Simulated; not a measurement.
# C4H4ClNS2: results and run times by method

C4H4ClNS2 (SMILES SCc1cc(Cl)sn1) has 12 atoms, and is taken here as neutral and with spin multiplicity 1. A run at the r²SCAN-D4/def2-SVP level (144 basis functions) took 2.1 s, on 4 threads of an Arm Neoverse V2.

Neighbour distances include: C–Cl 1.70 Å, N–S 1.62 Å, C–S 1.73 to 1.84 Å, C–N 1.31 Å. Single points, computed with an electronic-structure code. Each run used 4 threads of an Arm Neoverse V2.

| Method | Basis | Energy (hartree) | Wall time | Notes |
| --- | --- | --- | --- | --- |
| r²SCAN-D4 | def2-SVP (144 functions) | −1465.39974 | 2.1 s | no search from other starts |
| HF | STO-3G (56 functions) | −1446.58586 | 0.24 s |  |

No cost ratio is given, since the runs differ in settings.

The r²SCAN-D4/def2-SVP run was launched with `dft run input.yaml --threads 4 --pin off --max-ram 7830MiB --events-out events.jsonl --progress --plain --runs-dir runs`.

Each time is the wall time of a single run on a shared host, where other jobs can slow it. The times of the program are those of a development build of December 2026. Unless noted, its times include a search for a lower state from other starts. The results hold for the settings shown, and need not be converged.
